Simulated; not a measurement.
The cost of calculations on Rb2Sr2C3O9

The system is a periodic cell of composition Rb2Sr2C3O9. A run at the r²SCAN level (32 atoms, 3×3×3 k mesh) took 98 s, on 1 thread of an Arm Neoverse V2.

Cell: 32 atoms, space group I2_13, edges of 8.612 Å, angles of 109.5°, 15.37 Å³ per atom. Single points with forces, stress, populations and field gradients, run with an electronic-structure code. Settings: a 3×3×3 k mesh; no spin polarisation. Hardware for each run: 1 thread of an Arm Neoverse V2.

Method  Basis        Gap (eV)  Pressure (GPa)  Largest force (eV/Å)  Wall time
PBE     PAW, 420 eV  4.63      −0.9            0.273                 49 s
r²SCAN  PAW, 500 eV  5.24      −3.9            0.770                 98 s

No cost ratio is given, since the runs differ in settings.

The r²SCAN run was launched with:
    dft run input.yaml --threads 1 --pin off --max-ram 2560MiB --backend cpu --events-out ev --progress --plain --runs-dir out

Each time is the wall time of a single run on a host shared with other jobs, which makes it rough. The program was a development build of December 2026, and later builds may differ in speed. Gaps are read on the k mesh, which can miss the band edges. The results hold for the settings shown, and need not be converged.
